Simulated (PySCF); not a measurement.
The cost of calculations on C4HBCl2O

C4HBCl2O (SMILES C#CC(=C=O)B(Cl)Cl) has 9 atoms, and is taken here as neutral and with spin multiplicity 1. An NMR calculation at the B3LYP/pcSseg-1 level (155 basis functions) finished in 11 s in PySCF, on 1 thread of an Intel Xeon 6975P-C (Granite Rapids). Every run below took under a minute.

Neighbour distances include: B–Cl 1.74 to 1.76 Å, C–O 1.15 Å, C–C 1.21 to 1.43 Å, B–C 1.54 Å. NMR calculations, run with PySCF 2.14.0 (with in-house routines). Settings: pcSseg-1 (155 functions); density fitting. Each one ran with 1 thread of an Intel Xeon 6975P-C (Granite Rapids).

Method     Mean C shielding (ppm)  Mean H shielding (ppm)  HOMO–LUMO gap (eV)  Wall time
BLYP       78.7                    28.26                   3.19                15 s
PBE        82.7                    28.03                   3.20                14 s
B3LYP      82.1                    28.20                   4.93                11 s
BHandHLYP  86.8                    28.05                   7.59                11 s
mPW1PW91   86.1                    28.03                   5.39                11 s

With matching settings and hardware, B3LYP took about 0.74 times as long as PBE. A ratio under one can come from fewer iterations or a quieter host.

Each time is the wall time of a single run on a shared host, where other jobs can slow it. The results hold for the settings shown, and need not be converged.
